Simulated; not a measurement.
# Timings for C3H5FGe: LDA and RPA@HF

C3H5FGe has 10 atoms, and is taken here with a charge of −1 and with spin multiplicity 2. A run at the RPA@HF/x2c-TZVPPall level (242 basis functions) finished in 29 s, on 4 threads of an Intel Xeon 6975P-C (Granite Rapids).

Neighbour distances include: Ge–C 1.90 to 1.95 Å, C–F 1.27 Å, C–C 1.20 Å, Ge–H 1.54 Å. Single point, computed with an electronic-structure code. Settings: x2c-TZVPPall (242 functions); unrestricted; density fitting. RPA@HF (no frozen orbitals) took 29 s on 4 threads of an Intel Xeon 6975P-C (Granite Rapids). Result: energy −2314.50159 hartree, correlation energy −1.42761 hartree.

Another geometry was used too. Neighbour distances include: Ge–C 1.87 to 1.91 Å, C–F 1.16 Å, C–C 1.36 Å, Ge–H 1.53 to 1.58 Å. The geometry need not be a minimum. Single point with forces, computed with an electronic-structure code. Settings: 6-31G (73 functions); unrestricted. LDA took 1.1 s on 4 threads of an Intel Xeon 6975P-C (Granite Rapids). Result: energy −2288.62734 hartree.

The RPA@HF/x2c-TZVPPall run was launched with `dft run in.yaml --threads 4 --pin off --events-out ev --progress --plain --max-ram 10444MiB`.

Each time is the wall time of a single run on a shared host, where other jobs can slow it. The program was a development build of December 2026, and later builds may differ in speed. Unless noted, its times include a search for a lower state from other starts. The results hold for the settings shown, and need not be converged.
